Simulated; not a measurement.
Timings for Be3S2: PBE, CCSD(T) and more

Be3S2 has 5 atoms, and is taken here as neutral and with spin multiplicity 1. A run at the CCSD(T)/def2-TZVPP level (141 basis functions) needed 9.5 s, on 4 threads of an Arm Neoverse V2, building on an earlier run. Every run below took under ten seconds.

Neighbour distances: Be–S 1.90 to 1.93 Å, Be–Be 2.05 to 2.21 Å. Single points, run with an electronic-structure code. Settings: no search from other starts. Each one ran with 4 threads of an Arm Neoverse V2.

Method     Basis                       Energy (hartree)  Correlation energy (hartree)  HOMO–LUMO gap (eV)  Wall time  Notes
PBE-D4     def2-TZVP (131 functions)   −840.34457        –                             2.45                0.85 s     started from an earlier run
revPBE-D4  def2-TZVP (131 functions)   −840.63373        –                             2.50                0.90 s     started from an earlier run
r²SCAN-D4  def2-TZVP (131 functions)   −840.69468        –                             2.90                1.9 s      started from an earlier run
HF         STO-3G (33 functions)       −829.86143        –                             10.30               0.15 s
B3LYP-D4   def2-TZVP (131 functions)   −840.83067        –                             3.89                1.3 s      started from an earlier run
BHLYP-D4   def2-TZVP (131 functions)   −840.76543        –                             6.01                1.2 s      started from an earlier run
ωB97M-V    def2-TZVP (131 functions)   −840.71577        –                             7.92                3.6 s      started from an earlier run
B2PLYP     def2-TZVP (131 functions)   −840.48482        –                             –                   2.1 s      10 frozen orbitals; started from an earlier run
MP2        def2-TZVP (131 functions)   −839.65316        −0.52518                      –                   0.80 s     10 frozen orbitals; started from an earlier run
RPA@PBE    def2-TZVP (131 functions)   −840.01312        −0.92494                      –                   1.6 s      10 frozen orbitals; started from an earlier run
CCSD(T)    def2-TZVPP (141 functions)  −839.73082        −0.60280                      –                   9.5 s      10 frozen orbitals; started from an earlier run

No ratio to PBE-D4/def2-TZVP is drawn for the higher levels, because of different settings or a start from an earlier run.

The CCSD(T)/def2-TZVPP run was launched with:
    dft run in.yaml --threads 4 --pin off --events-out ev --progress --plain --max-ram 3916MiB

Times are wall-clock times, each measured once on a shared host, where other jobs can slow it. The program was a development build of December 2026, and later builds may differ in speed. Results belong to these settings; their convergence is not shown here.
